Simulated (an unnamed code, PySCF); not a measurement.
How long does CCSD(T) take for C2H10O2Si2?

C2H10O2Si2 (SMILES C[SiH2]O[SiH](C)O) has 16 atoms, and is taken here as neutral and with spin multiplicity 1. A run at the CCSD(T)/def2-SVP level (142 basis functions) finished in 23 s in the unnamed code, on 4 threads of an Arm Neoverse V1.

Neighbour distances include: Si–O 1.66 to 1.67 Å, Si–C 1.86 to 1.87 Å, Si–H 1.49 to 1.50 Å, O–H 0.96 Å. Single points, computed with the unnamed code. Each run used 4 threads of an Arm Neoverse V1.

Method   Basis                       Energy (hartree)  Correlation energy (hartree)  Wall time  Notes
MP2      def2-TZVPP (348 functions)  −810.53488        −1.07954                      8.1 s      14 frozen orbitals
CCSD(T)  def2-SVP (142 functions)    −809.90123        −0.94579                      23 s       14 frozen orbitals

No ratio is drawn from the two times, since the runs differ in settings.

Another geometry was used too. Neighbour distances include: Si–O 1.62 to 1.63 Å, Si–C 1.89 to 1.90 Å, Si–H 1.46 to 1.47 Å, O–H 0.95 Å. NMR calculation with field gradients, run with PySCF 2.14.0 (with in-house routines). Settings: pcSseg-1 (166 functions); density fitting; PBE0. Result: mean C shielding 186.7 ppm, mean H shielding 29.85 ppm, HOMO–LUMO gap 9.06 eV.

Another geometry was used too. Neighbour distances include: Si–O 1.62 to 1.63 Å, Si–C 1.90 Å, Si–H 1.46 to 1.47 Å, O–H 0.95 Å. Single point, computed with the unnamed code. Settings: def2-SVP (142 functions); no search from other starts. r²SCAN-D4 took 1.9 s on 4 threads of an Arm Neoverse V1. Result: energy −811.27265 hartree.

The CCSD(T)/def2-SVP run was launched with:
    dft run input.yaml --threads 4 --pin off --max-ram 7830MiB --events-out events.jsonl --progress --plain --runs-dir runs

Each time is the wall time of a single run on a host shared with other jobs, which makes it rough. The unnamed code was a development build of December 2026, and later builds may differ in speed. Unless noted, its times include a search for a lower state from other starts. Results belong to these settings; their convergence is not shown here.
